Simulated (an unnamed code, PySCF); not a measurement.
# Timings for C3H7P: r²SCAN, CCSD(T) and more

C3H7P (SMILES CP1CC1) has 11 atoms, and is taken here as neutral and with spin multiplicity 1. A run at the CCSD(T)/def2-SVP level (95 basis functions) finished in 3.6 s in the unnamed code, on 2 threads of an Intel Xeon at 2.7 GHz.

Neighbour distances: C–P 1.85 to 1.86 Å, C–C 1.50 Å, C–H 1.09 to 1.10 Å. Single points, run with the unnamed code. Each run used 2 threads of an Intel Xeon at 2.7 GHz.

| Method | Basis | Energy (hartree) | Correlation energy (hartree) | Wall time | Notes |
| --- | --- | --- | --- | --- | --- |
| MP2 | def2-TZVPP (233 functions) | −459.11660 | −0.67468 | 3.9 s | 8 frozen orbitals |
| CCSD(T) | def2-SVP (95 functions) | −458.81032 | −0.61819 | 3.6 s | 8 frozen orbitals |

No cost ratio is given, since the runs differ in settings.

Another geometry was used too. Neighbour distances: C–P 1.84 to 1.86 Å, C–C 1.50 Å, C–H 1.08 to 1.09 Å. TDDFT calculation with polarisability, computed with PySCF 2.14.0 (with in-house routines). Settings: def2-SVPD (140 functions); density fitting; PBE0 (6 singlets and 2 triplets). Result: lowest singlet excitation 6.57 eV, HOMO–LUMO gap 7.77 eV.

Another geometry was used too. Neighbour distances: C–P 1.85 to 1.87 Å, C–C 1.50 Å, C–H 1.08 to 1.09 Å. Single point, run with the unnamed code. Settings: def2-SVP (95 functions); no search from other starts. r²SCAN-D4 took 1.9 s on 2 threads of an Intel Xeon at 2.7 GHz. Result: energy −459.56119 hartree.

The CCSD(T)/def2-SVP run was launched with `dft run input.yaml --threads 2 --pin off --max-ram 4350MiB --events-out events.jsonl --progress --plain --runs-dir runs`.

Times are wall-clock times, each measured once on a shared host, where other jobs can slow it. The unnamed code was a development build of December 2026, and later builds may differ in speed. Unless noted, its times include a search for a lower state from other starts. Results belong to these settings; their convergence is not shown here.
